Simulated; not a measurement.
# Timings for AlSiHOClF: HF and r²SCAN

AlSiHOClF (SMILES F[Si+]1[O][AlH-]1[Cl]) has 6 atoms, and is taken here as neutral and with spin multiplicity 1. A run at the r²SCAN-D4/def2-SVP level (87 basis functions) took 2.8 s, on 1 thread of an Intel Xeon Platinum 8259CL (Cascade Lake). Every run below took under ten seconds.

Neighbour distances include: Al–Cl 2.02 Å, Al–Si 2.49 Å, Si–F 1.62 Å, Si–O 1.61 Å. Single points, computed with an electronic-structure code. Hardware for each run: 1 thread of an Intel Xeon Platinum 8259CL (Cascade Lake).

| Method | Basis | Energy (hartree) | HOMO–LUMO gap (eV) | Wall time | Notes |
| --- | --- | --- | --- | --- | --- |
| r²SCAN-D4 | def2-SVP (87 functions) | −1167.35305 | 4.38 | 2.8 s | no search from other starts |
| HF | STO-3G (38 functions) | −1151.79917 | – | 0.38 s |  |

No cost ratio is given, since the runs differ in settings.

The r²SCAN-D4/def2-SVP run was launched with `dft run input.yaml --threads 1 --pin off --max-ram 2610MiB --events-out events.jsonl --progress --plain --runs-dir runs`.

Each time is the wall time of a single run on a shared host, where other jobs can slow it. The program was a development build of December 2026, and later builds may differ in speed. Unless noted, its times include a search for a lower state from other starts. Results belong to these settings; their convergence is not shown here.
